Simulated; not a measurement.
# VCrAlC at 2 levels of theory: results, times and hardware

The system is a crystal of composition VCrAlC. A run at the r²SCAN level (8 atoms, 15×15×4 k mesh) took 2.3 min, on 2 threads of an AMD EPYC (Zen 3). Every run below took under five minutes.

Cell: 8 atoms, space group P-3m1, edges of 2.881, 2.881 and 12.870 Å, angles of 90°, 90° and 120°, 11.57 Å³ per atom. Single points with forces and stress, computed with an electronic-structure code.
- PBEsol (all-electron LAPW; 11×11×2 mesh; spin-polarised; also populations): 73 s on 4 threads of an Intel Xeon Platinum 8375C (Ice Lake); no gap, pressure −6.6 GPa, largest force 0.435 eV/Å
- r²SCAN (plane waves to 500 eV with PAW; 15×15×4 mesh; no spin polarisation; also Bader charges and fields on a grid): 2.3 min on 2 threads of an AMD EPYC (Zen 3); no gap, pressure −4.0 GPa, largest force 0.236 eV/Å

No ratio is drawn from the two times, since the runs differ in hardware and settings.

The r²SCAN run was launched with `dft run input.yaml --threads 2 --pin off --max-ram 4096MiB --backend cpu --events-out ev --progress --plain --runs-dir out`.

Each time is the wall time of a single run on a host shared with other jobs, which makes it rough. The times of the program are those of a development build of December 2026. With spin, its times can include a search for a lower state. Some runs may not have reached the lowest state. The results hold for the settings shown, and need not be converged.
